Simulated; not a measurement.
# Ta2Si2 at 7 levels of theory: results, times and hardware

Ta2Si2 has 4 atoms, and is taken here as neutral and with spin multiplicity 3, which need not be its ground state. A run at the RPA@PBE/def2-TZVP level (154 basis functions) took 21 s, on 4 threads of an Arm Neoverse V1, building on an earlier run. Every run below took under a minute.

Neighbour distances: Ta–Ta 2.34 Å, Ta–Si 2.41 to 2.52 Å, Si–Si 2.23 Å. Single points, computed with an electronic-structure code. Settings: def2-TZVP (154 functions); unrestricted; no search from other starts; core potential; started from an earlier run. Hardware for each run: 4 threads of an Arm Neoverse V1.

| Method | Energy (hartree) | Correlation energy (hartree) | Wall time | Notes |
| --- | --- | --- | --- | --- |
| LDA | −690.37516 | – | 6.5 s |  |
| PBE-D4 | −692.66113 | – | 15 s |  |
| r²SCAN-D4 | −692.85815 | – | 36 s |  |
| B3LYP-D4 | −692.92099 | – | 17 s |  |
| CAM-B3LYP-D4 | −692.70379 | – | 21 s |  |
| PBE0-D4 | −692.58773 | – | 19 s |  |
| RPA@PBE | −691.66775 | −1.36292 | 21 s | 10 frozen orbitals |

No ratio to PBE-D4 is drawn for the higher levels, because of a start from an earlier run.

The RPA@PBE run was launched with `dft run in.yaml --threads 4 --pin off --events-out ev --progress --plain --max-ram 3916MiB`.

Times are wall-clock times, each measured once on a shared host, where other jobs can slow it. The times of the program are those of a development build of December 2026. Results belong to these settings; their convergence is not shown here.
